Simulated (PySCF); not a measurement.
# Timings for C5H9NSi: KT3 and PBE0

C5H9NSi (SMILES C#C[SiH](N)CC=C) has 16 atoms, and is taken here as neutral and with spin multiplicity 1. An NMR calculation at the PBE0/pcSseg-1 level (171 basis functions) finished in 22 s in PySCF, on 1 thread of an Arm Neoverse V1. Every run below took under a minute.

Neighbour distances include: Si–N 1.72 Å, Si–C 1.84 to 1.89 Å, C–C 1.22 to 1.49 Å, Si–H 1.50 Å. NMR calculations, run with PySCF 2.14.0 (with in-house routines). Settings: pcSseg-1 (171 functions); density fitting. Each one ran with 1 thread of an Arm Neoverse V1.
- KT3: 32 s; mean C shielding 95.7 ppm, mean H shielding 28.25 ppm, HOMO–LUMO gap 4.85 eV
- PBE0 (continuum solvent, chloroform; also field gradients): 22 s; mean C shielding 87.6 ppm, mean H shielding 27.97 ppm, HOMO–LUMO gap 6.87 eV

No cost ratio is given, since the runs differ in settings.

Times are wall-clock times, each measured once on a host shared with other jobs, which makes it rough. The results hold for the settings shown, and need not be converged.
